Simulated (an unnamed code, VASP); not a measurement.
# Timings for Si11CO24: HSE06 and more

The system is a supercell of composition Si11CO24. A run at the HSE06 level (36 atoms, 1×1×1 shifted k mesh) took 7.5 s in the unnamed code, on one NVIDIA H100 GPU and 4 threads of an AMD EPYC 7R13 (Zen 3).

Cell: 36 atoms, edges of 9.902, 9.902 and 5.443 Å, angles of 90°, 90° and 120°, 12.84 Å³ per atom. Single points with forces, populations and analysis of states, computed with the unnamed code. Settings: a 1×1×1 shifted k mesh; no spin polarisation; symmetry off.
- r²SCAN (plane waves to 500 eV with PAW): 12 s on 4 threads of an AMD EPYC 7R13 (Zen 3); gap 7.44 eV, largest force 0.181 eV/Å
- HSE06 (plane waves to 420 eV with PAW): 7.5 s on one NVIDIA H100 GPU and 4 threads of an AMD EPYC 7R13 (Zen 3); gap 8.68 eV, largest force 0.273 eV/Å

No ratio is drawn from the two times, since the runs differ in hardware and settings.

The cell is the same as above. Single points with forces and stress, run with VASP 6.6.1. Settings: a 1×1×1 shifted k mesh; no spin polarisation; symmetry off. Hardware for each run: 1 MPI rank on an Intel Xeon (Emerald Rapids).
- PBEsol (plane waves to 520 eV with PAW (C, O, Si)): gap 6.64 eV, pressure −2.1 GPa, largest force 0.109 eV/Å
- r²SCAN (plane waves to 580 eV with PAW (C, O, Si)): gap 7.43 eV, pressure −5.1 GPa, largest force 0.316 eV/Å

r²SCAN includes a first step with PBE.

The HSE06 run was launched with `dft run in.yaml --threads 4 --pin off --max-ram 42750MiB --runs-dir r --events-out ev --progress --plain --backend cuda --devices 0, --max-vram 37GiB`.

Times are wall-clock times, each measured once on a shared host, where other jobs can slow it. Other jobs may have used the GPU too. The times of the unnamed code are those of a development build of December 2026. Gaps lie between the cell's highest filled and lowest empty level on the k mesh. The 1×1×1 mesh is coarse, and a denser one would cost more. Results belong to these settings; their convergence is not shown here.
